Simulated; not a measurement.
Si2NHOF: results and run times by method

Si2NHOF (SMILES [O][Si][N][SiH]F) has 6 atoms, and is taken here as neutral and with spin multiplicity 2. A run at the r²SCAN-D4/def2-SVP level (83 basis functions) took 7.2 s, on 1 thread of an Intel Xeon at 2.5 GHz (Skylake/Cascade Lake). Every run below took under ten seconds.

Neighbour distances: Si–F 1.63 Å, Si–O 1.50 Å, Si–N 1.60 to 1.72 Å, Si–H 1.45 Å. Single points, computed with an electronic-structure code. Settings: unrestricted. Hardware for each run: 1 thread of an Intel Xeon at 2.5 GHz (Skylake/Cascade Lake).

Method     Basis                    Energy (hartree)  Wall time  Notes
r²SCAN-D4  def2-SVP (83 functions)  −808.89582        7.2 s      no search from other starts
HF         STO-3G (34 functions)    −797.25222        3.6 s

No cost ratio is given, since the runs differ in settings.

The r²SCAN-D4/def2-SVP run was launched with:
    dft run input.yaml --threads 1 --pin off --max-ram 2610MiB --events-out events.jsonl --progress --plain --runs-dir runs

Each time is the wall time of a single run on a host shared with other jobs, which makes it rough. The program was a development build of December 2026, and later builds may differ in speed. Unless noted, its times include a search for a lower state from other starts. The results hold for the settings shown, and need not be converged.
